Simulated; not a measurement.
# GeIClF2 at 12 levels of theory: results, times and hardware

GeIClF2 (SMILES [F][Ge]([F])([Cl])[I]) has 5 atoms, and is taken here as neutral and with spin multiplicity 1. A run at the CCSD(T)/def2-TZVPP level (202 basis functions) finished in 53 s, on 4 threads of an AMD EPYC 9R45 (Zen 5). Every run below took under a minute.

Neighbour distances: Ge–I 2.45 Å, Ge–Cl 2.11 Å, Ge–F 1.71 Å. Single points, run with an electronic-structure code. Settings: core potential. Each one ran with 4 threads of an AMD EPYC 9R45 (Zen 5).

| Method | Basis | Energy (hartree) | Correlation energy (hartree) | HOMO–LUMO gap (eV) | Dipole (D) | Wall time | Notes |
| --- | --- | --- | --- | --- | --- | --- | --- |
| BLYP-D4 | def2-TZVPP (202 functions) | −3034.86777 | – | 4.04 | – | 0.70 s |  |
| revPBE-D4 | def2-TZVPP (202 functions) | −3034.60583 | – | 4.23 | – | 0.65 s |  |
| B97M-V | def2-TZVPP (202 functions) | −3034.27498 | – | 4.85 | – | 2.4 s |  |
| r²SCAN-D4 | def2-TZVPP (202 functions) | −3034.87167 | – | 4.72 | 1.98 | 1.6 s | also forces |
| HF | def2-mTZVP (132 functions) | −3030.56976 | – | – | – | 0.45 s | no search from other starts |
| HSE06-D4 | def2-TZVPP (202 functions) | −3034.27062 | – | 5.52 | – | 1.4 s |  |
| PBE0-D4 | def2-TZVPP (202 functions) | −3034.28682 | – | 6.29 | – | 1.2 s |  |
| ωB97X-V | def2-TZVPP (202 functions) | −3034.53114 | – | 10.72 | – | 2.5 s |  |
| B2PLYP | def2-TZVPP (202 functions) | −3034.10569 | – | – | – | 2.0 s | 20 frozen orbitals |
| MP2 | def2-QZVPP (355 functions) | −3032.66957 | −1.92282 | – | – | 5.5 s | 20 frozen orbitals |
| RPA@PBE | def2-TZVPP (202 functions) | −3032.59770 | −1.99959 | – | – | 1.9 s | 20 frozen orbitals |
| CCSD(T) | def2-TZVPP (202 functions) | −3032.12239 | −1.44156 | – | – | 53 s | 20 frozen orbitals |

On like hardware and at like settings, B2PLYP/def2-TZVPP took about 0.87 times as long as B97M-V/def2-TZVPP, RPA@PBE/def2-TZVPP about 0.79 times and CCSD(T)/def2-TZVPP about 22 times. A ratio under one can come from fewer iterations or a quieter host. No ratio to B97M-V/def2-TZVPP is drawn for MP2/def2-QZVPP, since the runs differ in settings.

The CCSD(T)/def2-TZVPP run was launched with `dft run in.yaml --threads 4 --pin off --events-out ev --progress --plain --max-ram 10444MiB`.

Times are wall-clock times, each measured once on a shared host, where other jobs can slow it. The program was a development build of December 2026, and later builds may differ in speed. Unless noted, its times include a search for a lower state from other starts. The results hold for the settings shown, and need not be converged.
